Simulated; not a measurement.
# How long does r²SCAN take for CH4InSi?

CH4InSi (SMILES [CH3][In][SiH]) has 7 atoms, and is taken here as neutral and with spin multiplicity 2. A run at the r²SCAN-D4/def2-SVP level (78 basis functions) took 5.1 s, on 1 thread of an Intel Xeon Platinum 8259CL (Cascade Lake). Every run below took under ten seconds.

Neighbour distances: In–Si 2.82 Å, In–C 2.37 Å, Si–H 1.51 Å, C–H 1.10 Å. Single points, computed with an electronic-structure code. Settings: unrestricted. Each one ran with 1 thread of an Intel Xeon Platinum 8259CL (Cascade Lake).
- r²SCAN-D4 (def2-SVP, 78 functions; no search from other starts; core potential): 5.1 s; energy −519.92076 hartree
- HF (STO-3G, 45 functions): 7.8 s; energy −6008.04374 hartree

No ratio is drawn from the two times, since the runs differ in settings.

The r²SCAN-D4/def2-SVP run was launched with `dft run input.yaml --threads 1 --pin off --max-ram 2610MiB --events-out events.jsonl --progress --plain --runs-dir runs`.

Times are wall-clock times, each measured once on a shared host, where other jobs can slow it. The program was a development build of December 2026, and later builds may differ in speed. Unless noted, its times include a search for a lower state from other starts. The results hold for the settings shown, and need not be converged.
